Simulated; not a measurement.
# SrIn15O24 at 4 levels of theory: results, times and hardware

The system is a supercell of composition SrIn15O24. A run at the PBE0 level (40 atoms, 1×1×1 shifted k mesh) finished in 12 min, on 8 threads of an Intel Xeon Platinum 8375C (Ice Lake), building on an earlier run.

Cell: 40 atoms, edges of 8.910 Å, angles of 109.5°, 13.61 Å³ per atom. Single points with forces, run with an electronic-structure code. Settings: a 1×1×1 shifted k mesh; spin-polarised; total moment held. Hardware for each run: 8 threads of an Arm Neoverse V2.
- LDA (plane waves to 420 eV with PAW (an earlier set)): 11 s; no gap, largest force 0.174 eV/Å, net moment 1.00 μB
- PBE (plane waves to 550 eV with PAW (an earlier set)): 19 s; no gap, largest force 0.021 eV/Å, net moment 1.00 μB
- r²SCAN (plane waves to 500 eV with PAW (an earlier set)): 21 s; no gap, largest force 0.154 eV/Å, net moment 1.00 μB

No ratio to PBE is drawn for r²SCAN, since the runs differ in settings.

Cell: 40 atoms, edges of 8.910 Å, angles of 109.5°, 13.61 Å³ per atom. Its atoms' positions may differ from those above. Single points with forces, run with an electronic-structure code. Settings: plane waves to 420 eV with PAW (an earlier set); a 1×1×1 shifted k mesh; spin-polarised; total moment held; started from an earlier run. Each one ran with 8 threads of an Intel Xeon Platinum 8375C (Ice Lake).
- PBE (also populations, field gradients and analysis of states): 6.2 s; no gap, largest force 2.617 eV/Å, net moment 1.00 μB
- PBE0: 12 min; gap 1.21 eV, largest force 3.060 eV/Å, net moment 1.00 μB

No cost ratio is given, since the runs differ in settings. PBE0 gives a gap of 1.21 eV where PBE gives none. At one k point in this cell, the results of PBE0 may be off. The forces show that the atoms are well away from equilibrium.

The PBE0 run was launched with `dft run input.yaml --threads 8 --pin off --max-ram 18841MiB --backend cpu --events-out ev --progress --plain --runs-dir out`.

Each time is the wall time of a single run on a host shared with other jobs, which makes it rough. The program was a development build of December 2026, and later builds may differ in speed. With spin, its times can include a search for a lower state. Gaps lie between the cell's highest filled and lowest empty level on the k mesh. The 1×1×1 mesh is coarse, and a denser one would cost more. Results belong to these settings; their convergence is not shown here.
